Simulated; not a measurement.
# The cost of calculations on SnHSCl2

SnHSCl2 (SMILES [SH][Sn]([Cl])[Cl]) has 5 atoms, and is taken here as neutral and with spin multiplicity 4, which need not be its ground state. A run at the ωB97X-V/def2-SVPD level (121 basis functions) needed 29 s, on 4 threads of an Arm Neoverse V2. Every run below took under five minutes.

Neighbour distances: Sn–Cl 2.34 to 2.35 Å, Sn–S 2.42 Å, S–H 1.35 Å. Single points with forces, run with an electronic-structure code. Settings: unrestricted. Hardware for each run: 4 threads of an Arm Neoverse V2.
- B97M-V (ANO-RCC-VTZP, 184 functions): 98 s; energy −7498.11550 hartree, dipole 3.16 D
- ωB97X-V (def2-SVPD, 121 functions; core potential): 29 s; energy −1532.76781 hartree, dipole 5.33 D

No ratio is drawn from the two times, since the runs differ in settings.

The ωB97X-V/def2-SVPD run was launched with `dft run in.yaml --threads 4 --pin off --events-out ev --progress --plain --max-ram 10444MiB`.

Each time is the wall time of a single run on a shared host, where other jobs can slow it. The program was a development build of December 2026, and later builds may differ in speed. Unless noted, its times include a search for a lower state from other starts. Results belong to these settings; their convergence is not shown here.
